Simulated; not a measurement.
# What r²SCAN and CCSD(T) cost for C4H8FN

C4H8FN (SMILES NC1(F)CCC1) has 14 atoms, and is taken here as neutral and with spin multiplicity 1. A run at the CCSD(T)/def2-SVP level (124 basis functions) needed 31 s, on 2 threads of an Intel Xeon Platinum 8488C (Sapphire Rapids). Every run below took under a minute.

Neighbour distances include: C–F 1.41 Å, C–N 1.41 Å, C–C 1.54 to 1.55 Å, N–H 1.02 Å. Single points, run with an electronic-structure code. Each one ran with 2 threads of an Intel Xeon Platinum 8488C (Sapphire Rapids).

| Method | Basis | Energy (hartree) | Correlation energy (hartree) | Wall time | Notes |
| --- | --- | --- | --- | --- | --- |
| MP2 | def2-TZVPP (298 functions) | −311.25896 | −1.13892 | 13 s | 6 frozen orbitals |
| CCSD(T) | def2-SVP (124 functions) | −310.75403 | −0.99278 | 31 s | 6 frozen orbitals |

No ratio is drawn from the two times, since the runs differ in settings.

Another geometry was used too. Neighbour distances include: C–F 1.42 Å, C–N 1.41 Å, C–C 1.53 to 1.54 Å, N–H 1.01 Å. Single point, run with an electronic-structure code. Settings: def2-SVP (124 functions); no search from other starts. r²SCAN-D4 took 2.1 s on 2 threads of an Intel Xeon Platinum 8488C (Sapphire Rapids). Result: energy −311.41259 hartree, HOMO–LUMO gap 7.94 eV.

The CCSD(T)/def2-SVP run was launched with `dft run input.yaml --threads 2 --pin off --max-ram 5220MiB --events-out events.jsonl --progress --plain --runs-dir runs`.

Each time is the wall time of a single run on a host shared with other jobs, which makes it rough. The times of the program are those of a development build of December 2026. Unless noted, its times include a search for a lower state from other starts. The results hold for the settings shown, and need not be converged.
